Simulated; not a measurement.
# Timings for YHf6O16: PBE, HSE06 and more

The system is a supercell of composition YHf6O16 with a charge of −4 per cell. A run at the HSE06 level (23 atoms, 1×1×1 shifted k mesh) took 38 s, on 8 threads of an Intel Xeon 6975P-C (Granite Rapids). Every run below took under a minute.

Cell: 23 atoms, edges of 7.192, 7.352 and 7.330 Å, angles of 58.7°, 60.8° and 60.5°, 11.91 Å³ per atom. Single points with forces, computed with an electronic-structure code. Settings: spin-polarised; total moment held. Each run used 8 threads of an Intel Xeon 6975P-C (Granite Rapids).

| Method | Basis | k mesh | Gap (eV) | Largest force (eV/Å) | Net moment (μB) | Wall time |
| --- | --- | --- | --- | --- | --- | --- |
| PBE | PAW (an earlier set), 420 eV | 2×2×2 shifted | 0.07 | 0.425 | 1.00 | 8.8 s |
| r²SCAN | PAW (an earlier set), 500 eV | 1×1×1 shifted | 0.28 | 0.273 | 1.00 | 7.3 s |
| HSE06 | PAW (an earlier set), 420 eV | 1×1×1 shifted | 1.10 | 0.769 | 1.00 | 38 s |

No ratio to PBE is drawn for r²SCAN or HSE06, since the runs differ in settings. At one k point in this cell, the results of HSE06 may be off.

The HSE06 run was launched with `dft run input.yaml --threads 8 --pin off --max-ram 18841MiB --backend cpu --events-out ev --progress --plain --runs-dir out`.

Times are wall-clock times, each measured once on a host shared with other jobs, which makes it rough. The times of the program are those of a development build of December 2026. With spin, its times can include a search for a lower state. Gaps lie between the cell's highest filled and lowest empty level on the k mesh. The 1×1×1 mesh is coarse, and a denser one would cost more. Results belong to these settings; their convergence is not shown here.
